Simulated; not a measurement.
BNH5O2F at 12 levels of theory: results, times and hardware

BNH5O2F has 10 atoms, and is taken here as neutral and with spin multiplicity 1. A run at the CCSD(T)/def2-TZVPP level (225 basis functions) needed 1.9 min, on 4 threads of an Arm Neoverse V1. Every run below took under five minutes.

Neighbour distances: B–O 1.36 to 1.37 Å, B–N 1.54 Å, O–H 0.96 Å, N–H 1.01 to 1.21 Å. No bond of normal length joins BNH5O2 and F, which come within 1.22 Å. The geometry comes from a search for a transition state. Single points, computed with an electronic-structure code. Each one ran with 4 threads of an Arm Neoverse V1.

Method     Basis                       Energy (hartree)  Correlation energy (hartree)  HOMO–LUMO gap (eV)  Wall time  Notes
BLYP-D4    def2-TZVPP (225 functions)  −333.13651        –                             –                   1.4 s
PBE-D4     def2-TZVPP (225 functions)  −332.83449        –                             –                   1.5 s
B97M-V     def2-TZVPP (225 functions)  −333.10248        –                             –                   6.0 s
r²SCAN-D4  def2-TZVPP (225 functions)  −333.03151        –                             –                   3.0 s
HF         STO-3G (30 functions)       −326.78149        –                             –                   0.10 s
B3LYP-D4   def2-TZVPP (225 functions)  −333.20616        –                             –                   1.8 s
PBE0-D4    def2-TZVPP (225 functions)  −332.83927        –                             9.36                1.9 s
ωB97M-V    def2-TZVPP (225 functions)  −333.08553        –                             –                   6.0 s
B2PLYP     def2-TZVPP (225 functions)  −332.97249        –                             –                   3.7 s      5 frozen orbitals
MP2        def2-QZVPP (435 functions)  −332.66573        −1.16967                      –                   16 s       5 frozen orbitals
RPA@PBE    def2-TZVPP (225 functions)  −333.07623        −1.65526                      –                   3.8 s      5 frozen orbitals
CCSD(T)    def2-TZVPP (225 functions)  −332.61429        −1.13350                      –                   1.9 min    5 frozen orbitals

On like hardware and at like settings, B2PLYP/def2-TZVPP took about 2.4 times as long as PBE-D4/def2-TZVPP, RPA@PBE/def2-TZVPP about 2.5 times and CCSD(T)/def2-TZVPP about 76 times. No ratio to PBE-D4/def2-TZVPP is drawn for MP2/def2-QZVPP, since the runs differ in settings.

The CCSD(T)/def2-TZVPP run was launched with:
    dft run in.yaml --threads 4 --pin off --events-out ev --progress --plain --max-ram 9574MiB

Each time is the wall time of a single run on a shared host, where other jobs can slow it. The program was a development build of December 2026, and later builds may differ in speed. Unless noted, its times include a search for a lower state from other starts. Results belong to these settings; their convergence is not shown here.
